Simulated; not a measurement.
# What BLYP and r²SCAN0 cost for HfI3F

HfI3F (SMILES [F][Hf]([I])([I])[I]) has 5 atoms, and is taken here as neutral and with spin multiplicity 3, which need not be its ground state. A run at the r²SCAN0/def2-SVP level (124 basis functions) needed 20 s, on 4 threads of an Arm Neoverse V1. Every run below took under five minutes.

Neighbour distances: Hf–I 2.69 Å, Hf–F 1.88 Å. Single points, run with an electronic-structure code. Settings: def2-SVP (124 functions); unrestricted; core potential. Hardware for each run: 4 threads of an Arm Neoverse V1.

| Method | Energy (hartree) | Wall time | Notes |
| --- | --- | --- | --- |
| BLYP-D3(BJ) | −1040.85667 | 62 s |  |
| r²SCAN0 | −1041.30568 | 20 s | no search from other starts; scalar-relativistic |

No cost ratio is given, since the runs differ in settings.

The r²SCAN0 run was launched with `dft run in.yaml --threads 4 --pin off --events-out ev --progress --plain --max-ram 11315MiB`.

Times are wall-clock times, each measured once on a host shared with other jobs, which makes it rough. The times of the program are those of a development build of December 2026. Unless noted, its times include a search for a lower state from other starts. Results belong to these settings; their convergence is not shown here.
